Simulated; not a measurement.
# Timings for Sn3Se3: PBE, PBE0 and more

Sn3Se3 has 6 atoms, and is taken here with a charge of −1 and with spin multiplicity 2. A run at the PBE0-D4/def2-SVP level (174 basis functions) needed 19 s, on 4 threads of an Arm Neoverse V1. Every run below took under a minute.

Neighbour distances: Sn–Se 2.54 to 2.86 Å. Single points, computed with an electronic-structure code. Settings: def2-SVP (174 functions); unrestricted; no search from other starts; core potential. Hardware for each run: 4 threads of an Arm Neoverse V1.

| Method | Energy (hartree) | Wall time | Notes |
| --- | --- | --- | --- |
| PBE-D4 | −7845.95659 | 6.5 s | started from an earlier run |
| HF | −7838.97236 | 17 s | started from an earlier run |
| PBE0-D4 | −7846.19398 | 19 s |  |

No ratio to PBE-D4 is drawn for PBE0-D4, since the runs differ in settings. The highest filled level lies above zero in at least one run, where the extra charge is then held only by the finite basis.

The PBE0-D4 run was launched with `dft run in.yaml --threads 4 --pin off --events-out ev --progress --plain --max-ram 4787MiB`.

Each time is the wall time of a single run on a shared host, where other jobs can slow it. The times of the program are those of a development build of December 2026. The results hold for the settings shown, and need not be converged.
